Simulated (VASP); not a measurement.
# MgPt: results and run times by method

The system is a crystal of composition MgPt. A run at the PBE0 level (2 atoms, 5×5×4 k mesh) finished in 5.8 min in VASP, with 1 MPI rank on an Intel Xeon. Every run below took under ten minutes.

Cell: 2 atoms, space group P-6m2, edges of 3.205, 3.205 and 3.197 Å, angles of 90°, 90° and 120°, 14.22 Å³ per atom. Single points with forces, stress and fields on a grid, run with VASP 6.6.1. Settings: no spin polarisation.

| Method | Basis | k mesh | Gap (eV) | Pressure (GPa) | Wall time | Hardware |
| --- | --- | --- | --- | --- | --- | --- |
| PBE | PAW (Mg, Pt), 600 eV | 10×10×8 | none | 38.1 | 24 s | 1 MPI rank, Intel Xeon Platinum 8481C (Sapphire Rapids) |
| PBE0 | PAW (Mg, Pt), 520 eV | 5×5×4 | none | 33.3 | 5.8 min | 1 MPI rank, Intel Xeon |

No cost ratio is given, since the runs differ in hardware and settings. The time of PBE0 includes a first step with PBE, which took 4.1 s.

Each step of the PBE0 run was launched with `mpirun -np 1 vasp_std > vasp.out`.

Each time is the wall time of a single run on a host shared with other jobs, which makes it rough. The 5×5×4 mesh is coarse, and a denser one would cost more. Results belong to these settings; their convergence is not shown here.
